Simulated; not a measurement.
What PBE and CCSD(T) cost for CHClFGeN

CHClFGeN has 6 atoms, and is taken here with a charge of +1 and with spin multiplicity 2. A run at the CCSD(T)/def2-SVP level (97 basis functions) took 73 s, on 1 thread of an Arm Neoverse V2.

Neighbour distances include: Ge–Cl 2.27 Å, Ge–F 1.70 Å, Ge–C 1.94 Å, C–N 1.18 Å. Single points, run with an electronic-structure code. Settings: def2-SVP (97 functions); unrestricted. Each run used 1 thread of an Arm Neoverse V2.

Method   Energy (hartree)  Correlation energy (hartree)  Wall time  Notes
PBE      −2728.87822       –                             7.5 s
r²SCAN   −2729.44575       –                             20 s
HF       −2726.29260       –                             15 s
B3LYP    −2729.62893       –                             9.3 s
ωB97M-V  −2729.38352       –                             40 s
MP2      −2727.07075       −0.77815                      13 s       17 frozen orbitals
CCSD(T)  −2727.13491       −0.84230                      73 s       17 frozen orbitals

No ratio to PBE is drawn for the higher levels, because of different settings or searches for a lower state. ⟨S²⟩ of the unrestricted determinant reaches 0.99, against 0.75 for a pure spin state. MP2 gives 92 % of the correlation energy of CCSD(T).

The CCSD(T) run was launched with:
    dft run in.yaml --threads 1 --pin off --max-ram 3480MiB --events-out events.jsonl --progress --plain --runs-dir runs

Times are wall-clock times, each measured once on a host shared with other jobs, which makes it rough. The program was a development build of December 2026, and later builds may differ in speed. Unless noted, its times include a search for a lower state from other starts. Results belong to these settings; their convergence is not shown here.
